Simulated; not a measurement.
# How long does B97M-V take for Ge6H12?

Ge6H12 has 18 atoms, and is taken here with a charge of −1 and with spin multiplicity 2. A run at the B97M-V/def2-SVP level (252 basis functions) took 63 s, on 4 threads of an Arm Neoverse V1, building on an earlier run. Every run below took under five minutes.

Neighbour distances: Ge–Ge 2.42 Å, Ge–H 1.54 Å. Single points, computed with an electronic-structure code. Settings: def2-SVP (252 functions); unrestricted; no search from other starts. Each run used 4 threads of an Arm Neoverse V1.
- PBE-D4: 17 s; energy −12465.80551 hartree
- B97M-V (started from an earlier run): 63 s; energy −12465.38742 hartree

No cost ratio is given, since the runs differ in settings. The highest filled level lies above zero in at least one run, where the extra charge is then held only by the finite basis.

The B97M-V run was launched with `dft run in.yaml --threads 4 --pin off --events-out ev --progress --plain --max-ram 4787MiB`.

Times are wall-clock times, each measured once on a shared host, where other jobs can slow it. The times of the program are those of a development build of December 2026. The results hold for the settings shown, and need not be converged.
